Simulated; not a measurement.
# Timings for CH4AlFOSn: r²SCAN and PBE0

CH4AlFOSn has 9 atoms, and is taken here as neutral and with spin multiplicity 3, which need not be its ground state. A run at the PBE0/def2-TZVPD level (252 basis functions) needed 8.7 s, on 2 threads of an Intel Xeon 6975P-C (Granite Rapids). Every run below took under ten seconds.

Neighbour distances include: Sn–O 1.99 Å, Al–F 1.67 Å, Al–O 1.69 Å, Al–C 1.94 Å. Single point, run with an electronic-structure code. Settings: def2-TZVPD (252 functions); unrestricted; core potential. PBE0 took 8.7 s on 2 threads of an Intel Xeon 6975P-C (Granite Rapids). Result: energy −672.15869 hartree.

Another geometry was used too. Neighbour distances include: Sn–O 2.02 Å, Al–F 1.66 Å, Al–O 1.68 Å, Al–C 1.98 Å. Single point, run with an electronic-structure code. Settings: def2-SVP (106 functions); unrestricted; no search from other starts; core potential. r²SCAN-D4 took 1.9 s on 2 threads of an Intel Xeon 6975P-C (Granite Rapids). Result: energy −672.08540 hartree.

The PBE0/def2-TZVPD run was launched with `dft run input.yaml --threads 2 --pin off --max-ram 4350MiB --events-out events.jsonl --progress --plain --runs-dir runs`.

Times are wall-clock times, each measured once on a shared host, where other jobs can slow it. The program was a development build of December 2026, and later builds may differ in speed. Unless noted, its times include a search for a lower state from other starts. The results hold for the settings shown, and need not be converged.
